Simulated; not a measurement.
AlSnSiNH6: results and run times by method

AlSnSiNH6 has 10 atoms, and is taken here as neutral and with spin multiplicity 1. A run at the r²SCAN-D4/def2-SVP level (106 basis functions) finished in 1.0 s, on 2 threads of an Intel Xeon 6975P-C (Granite Rapids). Every run below took under ten seconds.

Neighbour distances: Sn–N 1.85 Å, Si–N 1.73 Å, Si–H 1.47 Å, Al–H 1.55 to 1.57 Å. No bond of normal length joins AlH3 and SnSiNH3, which come within 3.12 Å. Single points, computed with an electronic-structure code. Each one ran with 2 threads of an Intel Xeon 6975P-C (Granite Rapids).

Method     Basis                     Energy (hartree)  HOMO–LUMO gap (eV)  Wall time  Notes
r²SCAN-D4  def2-SVP (106 functions)  −804.30337        3.14                1.0 s      no search from other starts; core potential
HF         STO-3G (56 functions)     −6545.04822       –                   0.34 s

No ratio is drawn from the two times, since the runs differ in settings.

The r²SCAN-D4/def2-SVP run was launched with:
    dft run input.yaml --threads 2 --pin off --max-ram 4350MiB --events-out events.jsonl --progress --plain --runs-dir runs

Times are wall-clock times, each measured once on a shared host, where other jobs can slow it. The times of the program are those of a development build of December 2026. Unless noted, its times include a search for a lower state from other starts. Results belong to these settings; their convergence is not shown here.
